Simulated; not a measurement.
# Timings for C8H15IN2: PBE, PBE0 and more

C8H15IN2 has 26 atoms, and is taken here with a charge of +1 and with spin multiplicity 2. A run at the PBE0-D4/def2-TZVP level (450 basis functions) needed 93 s, on 4 threads of an Arm Neoverse V2.

Neighbour distances: C–N 1.36 to 1.46 Å, C–C 1.37 to 1.53 Å, C–H 1.09 to 1.12 Å. No bond of normal length joins C8H15N2 and I, which come within 2.90 Å. Single points, computed with an electronic-structure code. Settings: def2-TZVP (450 functions); unrestricted; no search from other starts; core potential. Each one ran with 4 threads of an Arm Neoverse V2.

| Method | Energy (hartree) | Wall time | Notes |
| --- | --- | --- | --- |
| PBE-D4 | −720.45248 | 25 s | started from an earlier run |
| PBE0-D4 | −720.52072 | 93 s |  |
| r²SCAN0-D4 | −720.79416 | 2.0 min | started from an earlier run |

No ratio to PBE-D4 is drawn for PBE0-D4 or r²SCAN0-D4, because of different settings or a start from an earlier run.

The PBE0-D4 run was launched with `dft run in.yaml --threads 4 --pin off --events-out ev --progress --plain --max-ram 6963MiB`.

Times are wall-clock times, each measured once on a shared host, where other jobs can slow it. The program was a development build of December 2026, and later builds may differ in speed. Results belong to these settings; their convergence is not shown here.
